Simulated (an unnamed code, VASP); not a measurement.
Hg2Te2 at 2 levels of theory: results, times and hardware

The system is a wire of composition Hg2Te2. A relaxation of the atoms and part of the cell at the r²SCAN level (4 atoms, 1×1×13 k mesh) finished in 5.8 min in the unnamed code, on 2 threads of an Intel Xeon 6975P-C (Granite Rapids).

Starting cell: 4 atoms, edges of 11.700, 9.300 and 5.122 Å, angles of 90°. Relaxation of the atoms and part of the cell, computed with the unnamed code. Further output: populations and fields on a grid. Settings: plane waves to 500 eV with PAW; a 1×1×13 k mesh; spin-polarised. r²SCAN took 5.8 min on 2 threads of an Intel Xeon 6975P-C (Granite Rapids). Result: gap 0.42 eV.

Another structure of this composition: 4 atoms, edges of 11.700, 9.300 and 5.440 Å, angles of 90°. Single point with forces, stress and populations, run with VASP 6.6.1. Settings: plane waves to 520 eV with PAW (Hg, Te); a 1×1×13 k mesh; spin-polarised; PBE with 1 MPI rank on an Intel Xeon Platinum 8259CL (Cascade Lake). Result: gap 0.33 eV, largest force 0.028 eV/Å.

The r²SCAN run was launched with:
    dft run input.yaml --threads 2 --pin off --max-ram 5120MiB --backend cpu --events-out ev --progress --plain --runs-dir out

Each time is the wall time of a single run on a shared host, where other jobs can slow it. The unnamed code was a development build of December 2026, and later builds may differ in speed. With spin, its times can include a search for a lower state. Gaps lie between the cell's highest filled and lowest empty level on the k mesh. Some runs may not have reached the lowest state. Results belong to these settings; their convergence is not shown here.
